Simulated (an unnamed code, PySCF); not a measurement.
C4H9BS2 at 4 levels of theory: results, times and hardware

C4H9BS2 (SMILES CC1(C)CSBS1) has 16 atoms, and is taken here as neutral and with spin multiplicity 1. A run at the CCSD(T)/def2-SVP level (151 basis functions) finished in 29 s in the unnamed code, on 4 threads of an Arm Neoverse V2.

Neighbour distances include: C–S 1.83 to 1.87 Å, B–S 1.78 to 1.79 Å, C–C 1.52 to 1.53 Å, C–H 1.10 Å. Single points, run with the unnamed code. Hardware for each run: 4 threads of an Arm Neoverse V2.

Method   Basis                       Energy (hartree)  Correlation energy (hartree)  Wall time  Notes
MP2      def2-TZVPP (365 functions)  −977.75071        −1.14628                      9.9 s      15 frozen orbitals
CCSD(T)  def2-SVP (151 functions)    −977.16677        −1.03157                      29 s       15 frozen orbitals

No ratio is drawn from the two times, since the runs differ in settings.

Another geometry was used too. Neighbour distances include: C–S 1.84 to 1.87 Å, B–S 1.77 Å, C–C 1.52 Å, C–H 1.09 Å. NMR calculation with field gradients, run with PySCF 2.14.0 (with in-house routines). Settings: pcSseg-1 (178 functions); density fitting; PBE0. Result: mean C shielding 140.8 ppm, mean H shielding 29.26 ppm, HOMO–LUMO gap 6.26 eV.

Neighbour distances include: C–S 1.84 to 1.87 Å, B–S 1.77 Å, C–C 1.52 Å, C–H 1.09 Å. Single point, computed with the unnamed code. Settings: def2-SVP (151 functions); no search from other starts. r²SCAN-D4 took 1.9 s on 4 threads of an Arm Neoverse V2. Result: energy −978.60011 hartree.

The CCSD(T)/def2-SVP run was launched with:
    dft run input.yaml --threads 4 --pin off --max-ram 7830MiB --events-out events.jsonl --progress --plain --runs-dir runs

Each time is the wall time of a single run on a shared host, where other jobs can slow it. The times of the unnamed code are those of a development build of December 2026. Unless noted, its times include a search for a lower state from other starts. Results belong to these settings; their convergence is not shown here.
